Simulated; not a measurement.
Li2NH: results and run times by method

The system is a crystal of composition Li2NH. A run at the r²SCAN level (16 atoms, 4×8×6 k mesh) finished in 60 s, on 1 thread of an Arm Neoverse V2. Every run below took under five minutes.

Cell: 16 atoms, space group Pnma, edges of 7.839, 3.600 and 4.917 Å, angles of 90°, 8.67 Å³ per atom. Single points with forces, stress, populations and field gradients, run with an electronic-structure code. Settings: a 4×8×6 k mesh; no spin polarisation. Each one ran with 1 thread of an Arm Neoverse V2.

Method  Basis        Gap (eV)  Pressure (GPa)  Largest force (eV/Å)  Wall time  Notes
PBE     PAW, 420 eV  2.07      −0.6            0.018                 25 s
r²SCAN  PAW, 500 eV  2.56      −2.3            0.279                 60 s       also fields on a grid

No ratio is drawn from the two times, since the runs differ in settings.

The r²SCAN run was launched with:
    dft run input.yaml --threads 1 --pin off --max-ram 2560MiB --backend cpu --events-out ev --progress --plain --runs-dir out

Each time is the wall time of a single run on a shared host, where other jobs can slow it. The program was a development build of December 2026, and later builds may differ in speed. Gaps are read on the k mesh, which can miss the band edges. Results belong to these settings; their convergence is not shown here.
